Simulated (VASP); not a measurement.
# Timings for NdC2: PBE and r²SCAN

The system is a crystal of composition NdC2. A run at the r²SCAN level (3 atoms, 14×14×14 k mesh) needed 54 min in VASP, with 1 MPI rank on an Intel Xeon.

Cell: 3 atoms, space group I4/mmm, edges of 4.184 Å, angles of 125.7°, 125.7° and 80.4°, 15.54 Å³ per atom. Single points with forces, stress and populations, run with VASP 6.6.1. Settings: spin-polarised.
- PBE (plane waves to 520 eV with PAW (C, Nd); 10×10×10 mesh): 5.4 min with 1 MPI rank on an Intel Xeon Platinum 8488C (Sapphire Rapids); no gap, pressure 1.8 GPa, largest force 0.200 eV/Å, net moment 3.41 μB
- r²SCAN (plane waves to 800 eV with PAW (C, Nd); 14×14×14 mesh; also fields on a grid): 54 min with 1 MPI rank on an Intel Xeon; no gap, pressure 1.4 GPa, largest force 0.167 eV/Å, net moment 3.28 μB

No cost ratio is given, since the runs differ in hardware and settings. The time of r²SCAN includes a first step with PBE, which took 22 min.

Each step of the r²SCAN run was launched with `mpirun -np 1 vasp_std > vasp.out`.

Each time is the wall time of a single run on a host shared with other jobs, which makes it rough. Some runs may not have reached the lowest state. The results hold for the settings shown, and need not be converged.
